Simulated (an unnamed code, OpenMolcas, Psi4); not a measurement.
# B2H7: results and run times by method

B2H7 has 9 atoms, and is taken here with a charge of −1 and with spin multiplicity 1. A run at the CCSD(T)/def2-TZVPPD level (193 basis functions) took 14 s in the unnamed code, on 4 threads of an Arm Neoverse V1, building on an earlier run.

Neighbour distances: B–H 1.21 to 1.31 Å. Single points, run with the unnamed code. Settings: no search from other starts. Each one ran with 4 threads of an Arm Neoverse V1.

| Method | Basis | Energy (hartree) | Correlation energy (hartree) | HOMO–LUMO gap (eV) | Wall time | Notes |
| --- | --- | --- | --- | --- | --- | --- |
| PBE-D4 | def2-TZVPD (137 functions) | −53.82604 | – | 5.17 | 0.85 s | started from an earlier run; also forces |
| r²SCAN-D4 | def2-TZVPD (137 functions) | −53.88744 | – | 6.26 | 1.3 s | started from an earlier run |
| HF | 6-31G (32 functions) | −53.36558 | – | 17.38 | 0.10 s |  |
| B3LYP-D4 | def2-TZVPD (137 functions) | −53.96249 | – | 6.48 | 0.90 s | started from an earlier run |
| HSE06-D4 | def2-TZVPD (137 functions) | −53.84244 | – | 6.20 | 0.85 s | started from an earlier run |
| PBE0-D4 | def2-TZVPD (137 functions) | −53.84812 | – | 6.83 | 0.75 s | started from an earlier run |
| MP2 | def2-TZVPD (137 functions) | −53.70964 | −0.28613 | – | 0.55 s | 2 frozen orbitals; started from an earlier run |
| RPA@PBE | def2-TZVPD (137 functions) | −53.96459 | −0.56266 | – | 1.4 s | 2 frozen orbitals; started from an earlier run |
| CCSD(T) | def2-TZVPPD (193 functions) | −53.78101 | −0.35646 | – | 14 s | 2 frozen orbitals; started from an earlier run |

No ratio to PBE-D4/def2-TZVPD is drawn for the higher levels, since the runs differ in settings.

Another geometry was used too. Neighbour distances: B–H 1.20 to 1.32 Å. Single points, run with Psi4 1.11.

| Method | Basis | Energy (hartree) | Correlation energy (hartree) | HOMO–LUMO gap (eV) | Hardware | Notes |
| --- | --- | --- | --- | --- | --- | --- |
| N12-D3(0) | cc-pVTZ-DK (158 functions) | −53.93949 | – | 6.43 | 1 thread, Intel Xeon Platinum 8488C (Sapphire Rapids) | sfX2C; density fitting |
| PBE0 | def2-SVP (63 functions) | −53.77406 | – | 8.95 | 1 thread, Intel Xeon Platinum 8259CL (Cascade Lake) |  |
| PBE0-DH | 6-311++G(2d,2p) (124 functions) | −53.84802 | – | – | 1 thread, Intel Xeon 6975P-C (Granite Rapids) | no frozen orbitals; density fitting; density fitting for correlation |
| MP2 | 6-31+G* (50 functions) | −53.59508 | −0.19425 | – | 1 thread, Intel Xeon Platinum 8488C (Sapphire Rapids) | 2 frozen orbitals |

No ratio to N12-D3(0)/cc-pVTZ-DK is drawn for PBE0/def2-SVP, PBE0-DH/6-311++G(2d,2p) or MP2/6-31+G*, since the runs differ in hardware or settings.

The geometry is the same as just above. Single points, run with OpenMolcas 26.06. Each run used 1 thread of an Arm Neoverse V2.

| Method | Basis | Energy (hartree) | Correlation energy (hartree) | HOMO–LUMO gap (eV) | Notes |
| --- | --- | --- | --- | --- | --- |
| PBE | cc-pVDZ (63 functions) | −53.78303 | – | 6.42 | also forces |
| HF | def2-SVP (63 functions) | −53.36239 | – | 16.34 | also forces |
| PBE0 | def2-SVP (63 functions) | −53.77406 | – | 8.95 | also forces |
| MP2 | 6-31+G* (50 functions) | −53.59508 | −0.19425 | – | 2 frozen orbitals |
| CCSD | def2-TZVP (104 functions) | −53.74879 | −0.32682 | – | 2 frozen orbitals; Cholesky decomposition |

The CCSD(T)/def2-TZVPPD run was launched with `dft run in.yaml --threads 4 --pin off --events-out ev --progress --plain --max-ram 3916MiB`.

Times are wall-clock times, each measured once on a shared host, where other jobs can slow it. The unnamed code was a development build of December 2026, and later builds may differ in speed. Results belong to these settings; their convergence is not shown here.
